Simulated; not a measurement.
# What PBE and CCSDT(Q) cost for CClSi

CClSi has 3 atoms, and is taken here as neutral and with spin multiplicity 6, which need not be its ground state. A run at the CCSDT(Q)/cc-pVTZ level (98 basis functions) finished in 85 s, on one NVIDIA H100 GPU and 2 threads of an AMD EPYC 7R13 (Zen 3).

Neighbour distances: Si–Cl 2.08 Å, Si–C 1.86 Å. Single points, computed with an electronic-structure code.

| Method | Basis | Energy (hartree) | Correlation energy (hartree) | Wall time | Hardware | Notes |
| --- | --- | --- | --- | --- | --- | --- |
| PBE | cc-pVTZ (98 functions) | −787.15188 | – | 3.6 s | 1 × NVIDIA H100 + 2 threads, AMD EPYC 7R13 (Zen 3) | unrestricted |
| revPBE | cc-pVTZ (98 functions) | −787.38921 | – | 3.8 s | 1 × NVIDIA H100 + 2 threads, AMD EPYC 7R13 (Zen 3) | unrestricted |
| r²SCAN | cc-pVTZ (98 functions) | −787.47735 | – | 2.5 s | 1 × NVIDIA H100 + 2 threads, AMD EPYC 7R13 (Zen 3) | unrestricted |
| HF | cc-pVTZ (98 functions) | −786.15234 | – | 1.1 s | 1 thread, AMD EPYC 7R13 (Zen 3) | unrestricted |
| B3LYP | cc-pVTZ (98 functions) | −787.56365 | – | 1.8 s | 1 × NVIDIA H100 + 2 threads, AMD EPYC 7R13 (Zen 3) | unrestricted |
| PBE0 | cc-pVTZ (98 functions) | −787.22455 | – | 2.1 s | 1 × NVIDIA H100 + 2 threads, AMD EPYC 7R13 (Zen 3) | unrestricted |
| ωB97M-V | cc-pVTZ (98 functions) | −787.47693 | – | 2.6 s | 1 × NVIDIA H100 + 2 threads, AMD EPYC 7R13 (Zen 3) | unrestricted |
| B2PLYP | cc-pVTZ (98 functions) | −787.25212 | – | 3.4 s | 1 × NVIDIA H100 + 2 threads, AMD EPYC 7R13 (Zen 3) | 11 frozen orbitals; unrestricted |
| MP2 | cc-pVDZ (50 functions) | −788.16068 | −0.24883 | 0.48 s | 1 thread, Intel Xeon 6975P-C (Granite Rapids) | no frozen orbitals; unrestricted; density fitting; scalar-relativistic; also forces |
| RPA@PBE | cc-pVTZ (98 functions) | −786.71625 | −0.60223 | 6.5 s | 1 × NVIDIA H100 + 2 threads, AMD EPYC 7R13 (Zen 3) | 11 frozen orbitals; unrestricted |
| SC-NEVPT2(13,9) | cc-pVDZ (50 functions) | −786.32394 | – | 0.81 s | 1 thread, Intel Xeon 6975P-C (Granite Rapids) | frozen core; restricted open-shell |
| CCSD(T) | cc-pVTZ (98 functions) | −786.52281 | −0.37045 | 3.4 s | 1 × NVIDIA H100 + 2 threads, AMD EPYC 7R13 (Zen 3) | 11 frozen orbitals; unrestricted |
| CCSD(T) | def2-QZVPP (197 functions) | −786.56840 | −0.40308 | 32 s | 4 threads, Arm Neoverse V2 | 11 frozen orbitals; unrestricted |
| CCSDT(Q) | cc-pVTZ (98 functions) | −786.52524 | −0.37289 | 85 s | 1 × NVIDIA H100 + 2 threads, AMD EPYC 7R13 (Zen 3) | 11 frozen orbitals; unrestricted |

No ratio to PBE/cc-pVTZ is drawn for the higher levels, because of different hardware or settings or searches for a lower state. CCSDT(Q)/cc-pVTZ lies 2.43 millihartree below CCSD(T)/cc-pVTZ.

The CCSDT(Q)/cc-pVTZ run was launched with `dft run in.yaml --threads 2 --pin off --events-out ev --progress --plain --max-ram 16896MiB --backend cuda --devices 0, --max-vram 18GiB`.

Each time is the wall time of a single run on a host shared with other jobs, which makes it rough. Other jobs may have used the GPU too. The times of the program are those of a development build of December 2026. Unless noted, its times include a search for a lower state from other starts. The results hold for the settings shown, and need not be converged.
